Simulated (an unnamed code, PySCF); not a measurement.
# The cost of calculations on C4H9BrO

C4H9BrO (SMILES CCOCCBr) has 15 atoms, and is taken here as neutral and with spin multiplicity 1. A run at the CCSD(T)/def2-SVP level (147 basis functions) finished in 43 s in the unnamed code, on 4 threads of an Arm Neoverse V1.

Neighbour distances: C–Br 1.96 Å, C–O 1.41 to 1.42 Å, C–C 1.52 Å, C–H 1.11 to 1.12 Å. Single points, run with the unnamed code. Each one ran with 4 threads of an Arm Neoverse V1.

| Method | Basis | Energy (hartree) | Correlation energy (hartree) | Wall time | Notes |
| --- | --- | --- | --- | --- | --- |
| MP2 | def2-TZVPP (329 functions) | −2805.28006 | −1.20956 | 9.3 s | 14 frozen orbitals |
| CCSD(T) | def2-SVP (147 functions) | −2804.56528 | −1.07395 | 43 s | 14 frozen orbitals |

No ratio is drawn from the two times, since the runs differ in settings.

Another geometry was used too. Neighbour distances: C–Br 1.94 Å, C–O 1.41 Å, C–C 1.52 to 1.53 Å, C–H 1.09 to 1.10 Å. TDDFT calculation with polarisability, computed with PySCF 2.14.0 (with in-house routines). Settings: def2-SVPD (216 functions); density fitting; continuum solvent, water; PBE0 (3 singlets and 5 triplets). Result: lowest singlet excitation 6.30 eV, HOMO–LUMO gap 7.44 eV.

Neighbour distances: C–Br 1.94 Å, C–O 1.41 Å, C–C 1.52 to 1.53 Å, C–H 1.09 to 1.10 Å. Single point, run with the unnamed code. Settings: def2-SVP (147 functions); no search from other starts. r²SCAN-D4 took 2.3 s on 4 threads of an Arm Neoverse V1. Result: energy −2806.57901 hartree.

The CCSD(T)/def2-SVP run was launched with `dft run input.yaml --threads 4 --pin off --max-ram 7830MiB --events-out events.jsonl --progress --plain --runs-dir runs`.

Times are wall-clock times, each measured once on a shared host, where other jobs can slow it. The times of the unnamed code are those of a development build of December 2026. Unless noted, its times include a search for a lower state from other starts. The results hold for the settings shown, and need not be converged.
